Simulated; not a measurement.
# GeSi2H2F: results and run times by method

GeSi2H2F (SMILES [F][Ge][SiH][SiH]) has 6 atoms, and is taken here as neutral and with spin multiplicity 2. A run at the r²SCAN-D4/def2-SVP level (92 basis functions) took 3.9 s, on 2 threads of an Intel Xeon Platinum 8375C (Ice Lake). Every run below took under ten seconds.

Neighbour distances: Ge–Si 2.43 Å, Ge–F 1.88 Å, Si–Si 2.26 Å, Si–H 1.50 to 1.51 Å. Single points, computed with an electronic-structure code. Settings: unrestricted. Each one ran with 2 threads of an Intel Xeon Platinum 8375C (Ice Lake).
- r²SCAN-D4 (def2-SVP, 92 functions; no search from other starts): 3.9 s; energy −2756.33356 hartree
- HF (STO-3G, 43 functions): 2.3 s; energy −2721.96289 hartree

No ratio is drawn from the two times, since the runs differ in settings. ⟨S²⟩ of the unrestricted determinant reaches 1.02, against 0.75 for a pure spin state.

The r²SCAN-D4/def2-SVP run was launched with `dft run input.yaml --threads 2 --pin off --max-ram 4350MiB --events-out events.jsonl --progress --plain --runs-dir runs`.

Each time is the wall time of a single run on a host shared with other jobs, which makes it rough. The times of the program are those of a development build of December 2026. Unless noted, its times include a search for a lower state from other starts. Results belong to these settings; their convergence is not shown here.
